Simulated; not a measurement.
# The cost of calculations on C5H5FO2S

C5H5FO2S (SMILES O=C1CC(S)C(=O)C1F) has 14 atoms, and is taken here as neutral and with spin multiplicity 1. A run at the r²SCAN-D4/def2-SVP level (155 basis functions) finished in 2.8 s, on 4 threads of an Arm Neoverse V1.

Neighbour distances include: C–S 1.85 Å, C–F 1.36 Å, C–O 1.19 to 1.20 Å, C–C 1.51 to 1.53 Å. Single points, computed with an electronic-structure code. Hardware for each run: 4 threads of an Arm Neoverse V1.

| Method | Basis | Energy (hartree) | Wall time | Notes |
| --- | --- | --- | --- | --- |
| r²SCAN-D4 | def2-SVP (155 functions) | −841.28592 | 2.8 s | no search from other starts |
| HF | STO-3G (54 functions) | −828.79969 | 0.28 s |  |

No ratio is drawn from the two times, since the runs differ in settings.

The r²SCAN-D4/def2-SVP run was launched with `dft run input.yaml --threads 4 --pin off --max-ram 7830MiB --events-out events.jsonl --progress --plain --runs-dir runs`.

Times are wall-clock times, each measured once on a shared host, where other jobs can slow it. The program was a development build of December 2026, and later builds may differ in speed. Unless noted, its times include a search for a lower state from other starts. Results belong to these settings; their convergence is not shown here.
